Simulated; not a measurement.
# How long does MP2 take for C2H4BN?

C2H4BN has 8 atoms, and is taken here with a charge of +1 and with spin multiplicity 2. A run at the MP2/def2-QZVPP level (348 basis functions) needed 35 s, on 2 threads of an Arm Neoverse V2.

Neighbour distances include: C–N 1.30 to 1.50 Å, B–N 1.89 Å, B–C 1.51 to 1.57 Å, C–H 1.09 Å. Single points, computed with an electronic-structure code. Settings: unrestricted. Each one ran with 2 threads of an Arm Neoverse V2.

| Method | Basis | Energy (hartree) | Correlation energy (hartree) | Wall time | Notes |
| --- | --- | --- | --- | --- | --- |
| PBE-D4 | def2-TZVPP (180 functions) | −157.64747 | – | 3.8 s |  |
| r²SCAN-D4 | def2-TZVPP (180 functions) | −157.75718 | – | 7.5 s |  |
| B3LYP-D4 | def2-TZVPP (180 functions) | −157.86135 | – | 4.4 s |  |
| PBE0-D4 | def2-TZVPP (180 functions) | −157.65698 | – | 4.1 s |  |
| ωB97M-V | def2-TZVPP (180 functions) | −157.77967 | – | 14 s |  |
| B2PLYP | def2-TZVPP (180 functions) | −157.70808 | – | 8.5 s | 4 frozen orbitals |
| MP2 | def2-TZVPP (180 functions) | −157.42149 | −0.55782 | 6.0 s | 4 frozen orbitals |
| MP2 | def2-QZVPP (348 functions) | −157.46559 | −0.59501 | 35 s | 4 frozen orbitals |

No ratio to PBE-D4/def2-TZVPP is drawn for the higher levels, because of different settings or searches for a lower state. ⟨S²⟩ of the unrestricted determinant reaches 0.92, against 0.75 for a pure spin state.

The MP2/def2-QZVPP run was launched with `dft run in.yaml --threads 2 --pin off --events-out ev --progress --plain --max-ram 4352MiB`.

Times are wall-clock times, each measured once on a host shared with other jobs, which makes it rough. The program was a development build of December 2026, and later builds may differ in speed. Unless noted, its times include a search for a lower state from other starts. The results hold for the settings shown, and need not be converged.
